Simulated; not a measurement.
# How long does CCSD(T) take for C6H5N3?

C6H5N3 has 14 atoms, and is taken here with a charge of +1 and with spin multiplicity 2. A run at the CCSD(T)/def2-TZVPP level (349 basis functions) took 2.5 min, on one NVIDIA H100 GPU and 2 threads of an AMD EPYC 7R13 (Zen 3). Every run below took under five minutes.

Neighbour distances include: N–N 1.31 Å, C–N 1.34 Å, C–C 1.37 to 1.42 Å, N–H 1.01 Å. Single points, run with an electronic-structure code. Settings: unrestricted. Each one ran with one NVIDIA H100 GPU and 2 threads of an AMD EPYC 7R13 (Zen 3).

| Method | Basis | Energy (hartree) | Correlation energy (hartree) | Wall time | Notes |
| --- | --- | --- | --- | --- | --- |
| PBE-D4 | def2-TZVPP (349 functions) | −395.25183 | – | 16 s |  |
| r²SCAN-D4 | def2-TZVPP (349 functions) | −395.49495 | – | 21 s |  |
| B3LYP-D4 | def2-TZVPP (349 functions) | −395.72581 | – | 15 s |  |
| PBE0-D4 | def2-TZVPP (349 functions) | −395.25940 | – | 19 s |  |
| ωB97M-V | def2-TZVPP (349 functions) | −395.56740 | – | 21 s |  |
| B2PLYP | def2-TZVPP (349 functions) | −395.37808 | – | 14 s | 9 frozen orbitals |
| MP2 | def2-QZVPP (663 functions) | −394.87176 | −1.56630 | 26 s | 9 frozen orbitals |
| CCSD(T) | def2-TZVPP (349 functions) | −394.86672 | −1.57746 | 2.5 min | 9 frozen orbitals |

No ratio to PBE-D4/def2-TZVPP is drawn for the higher levels, because of different settings or searches for a lower state. ⟨S²⟩ of the unrestricted determinant reaches 0.93, against 0.75 for a pure spin state.

The CCSD(T)/def2-TZVPP run was launched with `dft run in.yaml --threads 2 --pin off --events-out ev --progress --plain --max-ram 32768MiB --backend cuda --devices 0, --max-vram 18GiB`.

Times are wall-clock times, each measured once on a host shared with other jobs, which makes it rough. Other jobs may have used the GPU too. The program was a development build of December 2026, and later builds may differ in speed. Unless noted, its times include a search for a lower state from other starts. Results belong to these settings; their convergence is not shown here.
